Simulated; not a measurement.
What r²SCAN and MP2 cost for C2BO2

C2BO2 (SMILES O=[C]B=C=O) has 5 atoms, and is taken here as neutral and with spin multiplicity 2. A run at the MP2/def2-TZVPP level (155 basis functions) finished in 16 s, on 1 thread of an Arm Neoverse V1. Every run below took under a minute.

Neighbour distances: C–O 1.16 Å, B–C 1.41 Å. Single points, run with an electronic-structure code. Settings: unrestricted. Each one ran with 1 thread of an Arm Neoverse V1.

Method   Basis                       Energy (hartree)  Correlation energy (hartree)  Wall time  Notes
PBE0     def2-TZVPD (191 functions)  −251.25022        –                             13 s       also forces
MP2      def2-TZVPP (155 functions)  −250.97184        −0.80872                      16 s       5 frozen orbitals
CCSD(T)  def2-SVP (70 functions)     −250.57469        −0.71343                      9.3 s      5 frozen orbitals

No ratio to PBE0/def2-TZVPD is drawn for MP2/def2-TZVPP or CCSD(T)/def2-SVP, since the runs differ in settings. ⟨S²⟩ of the unrestricted determinant reaches 1.17, against 0.75 for a pure spin state. The T1 diagnostic reaches 0.049, so coupled cluster is less dependable here than usual.

Another geometry was used too. Neighbour distances: C–O 1.17 Å, B–C 1.39 to 1.40 Å. Single point, run with an electronic-structure code. Settings: def2-SVP (70 functions); unrestricted; no search from other starts. r²SCAN-D4 took 2.7 s on 1 thread of an Arm Neoverse V1. Result: energy −251.11930 hartree.

The MP2/def2-TZVPP run was launched with:
    dft run input.yaml --threads 1 --pin off --max-ram 2610MiB --events-out events.jsonl --progress --plain --runs-dir runs

Each time is the wall time of a single run on a host shared with other jobs, which makes it rough. The program was a development build of December 2026, and later builds may differ in speed. Unless noted, its times include a search for a lower state from other starts. Results belong to these settings; their convergence is not shown here.
